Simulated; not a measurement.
# Timings for W2H2: PBE, PBE0 and more

W2H2 has 4 atoms, and is taken here as neutral and with spin multiplicity 3, which need not be its ground state. A run at the PBE0-D4/def2-TZVP level (92 basis functions) took 2.8 s, on 4 threads of an Intel Xeon Platinum 8488C (Sapphire Rapids). Every run below took under ten seconds.

Neighbour distances: W–W 2.14 Å, W–H 1.70 Å. Single points, run with an electronic-structure code. Settings: def2-TZVP (92 functions); unrestricted; no search from other starts; core potential. Each one ran with 4 threads of an Intel Xeon Platinum 8488C (Sapphire Rapids).

| Method | Energy (hartree) | Wall time | Notes |
| --- | --- | --- | --- |
| PBE-D4 | −135.29719 | 2.2 s | started from an earlier run |
| r²SCAN-D4 | −135.27122 | 2.2 s | started from an earlier run |
| PBE0-D4 | −135.17010 | 2.8 s |  |

No ratio to PBE-D4 is drawn for r²SCAN-D4 or PBE0-D4, because of different settings or a start from an earlier run. ⟨S²⟩ of the unrestricted determinant reaches 2.59, against 2.00 for a pure spin state.

The PBE0-D4 run was launched with `dft run in.yaml --threads 4 --pin off --events-out ev --progress --plain --max-ram 3916MiB`.

Times are wall-clock times, each measured once on a host shared with other jobs, which makes it rough. The times of the program are those of a development build of December 2026. The results hold for the settings shown, and need not be converged.
